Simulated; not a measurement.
# Timings for CH5AlBClO: PBE, CCSD(T) and more

CH5AlBClO (SMILES BC[O][AlH][Cl]) has 10 atoms, and is taken here as neutral and with spin multiplicity 1. A run at the CCSD(T)/def2-TZVPP level (247 basis functions) finished in 99 s, on 4 threads of an Arm Neoverse V1. Every run below took under five minutes.

Neighbour distances include: Al–Cl 2.10 Å, Al–O 1.68 Å, C–O 1.41 Å, B–C 1.55 Å. Single points, run with an electronic-structure code. Each run used 4 threads of an Arm Neoverse V1.

| Method | Basis | Energy (hartree) | Correlation energy (hartree) | HOMO–LUMO gap (eV) | Dipole (D) | Wall time | Notes |
| --- | --- | --- | --- | --- | --- | --- | --- |
| PBE-D4 | def2-TZVPP (247 functions) | −843.47037 | – | 4.10 | 1.18 | 2.4 s | also forces |
| r²SCAN-D4 | def2-TZVPP (247 functions) | −843.84091 | – | 4.78 | 1.19 | 4.5 s | also forces |
| PBE0-D4 | def2-TZVPP (247 functions) | −843.54629 | – | 6.59 | – | 2.8 s |  |
| ωB97M-V | def2-TZVPP (247 functions) | −843.87893 | – | 10.91 | 1.13 | 11 s | also forces |
| ωB97X-V | def2-TZVPP (247 functions) | −843.82843 | – | 11.27 | – | 7.5 s |  |
| B2PLYP | def2-TZVPP (247 functions) | −843.61950 | – | – | – | 4.7 s | 13 frozen orbitals |
| MP2 | def2-QZVPP (461 functions) | −842.77435 | −0.82987 | – | – | 18 s | 13 frozen orbitals |
| CCSD(T) | def2-TZVPP (247 functions) | −842.76570 | −0.84805 | – | – | 99 s | 13 frozen orbitals |

On like hardware and at like settings, r²SCAN-D4/def2-TZVPP took about 1.9 times as long as PBE-D4/def2-TZVPP, and ωB97M-V/def2-TZVPP about 4.4 times. No ratio to PBE-D4/def2-TZVPP is drawn for the other higher levels, since the runs differ in settings.

The CCSD(T)/def2-TZVPP run was launched with `dft run in.yaml --threads 4 --pin off --events-out ev --progress --plain --max-ram 10444MiB`.

Times are wall-clock times, each measured once on a shared host, where other jobs can slow it. The times of the program are those of a development build of December 2026. Unless noted, its times include a search for a lower state from other starts. The results hold for the settings shown, and need not be converged.
